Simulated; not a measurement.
Timings for CH3F4OTa: r²SCAN0 and PBE0

CH3F4OTa has 10 atoms, and is taken here with a charge of +1 and with spin multiplicity 2. A run at the PBE0/def2-SVPD level (194 basis functions) finished in 58 s, on 2 threads of an Arm Neoverse V2. Every run below took under five minutes.

Neighbour distances: Ta–F 1.88 to 1.89 Å, Ta–O 1.83 Å, C–O 1.40 Å, C–H 1.10 Å. Single point, computed with an electronic-structure code. Settings: def2-SVPD (194 functions); unrestricted; core potential. PBE0 took 58 s on 2 threads of an Arm Neoverse V2. Result: energy −570.51141 hartree.

Another geometry was used too. Neighbour distances: Ta–F 1.86 to 1.89 Å, Ta–O 1.84 Å, C–O 1.41 Å, C–H 1.09 Å. Single point, computed with an electronic-structure code. Settings: def2-TZVPP (284 functions); unrestricted; core potential. r²SCAN0 took 2.2 min on 4 threads of an Arm Neoverse V1. Result: energy −571.33905 hartree.

The PBE0/def2-SVPD run was launched with:
    dft run input.yaml --threads 2 --pin off --max-ram 6090MiB --events-out events.jsonl --progress --plain --runs-dir runs

Each time is the wall time of a single run on a shared host, where other jobs can slow it. The program was a development build of December 2026, and later builds may differ in speed. Unless noted, its times include a search for a lower state from other starts. The results hold for the settings shown, and need not be converged.
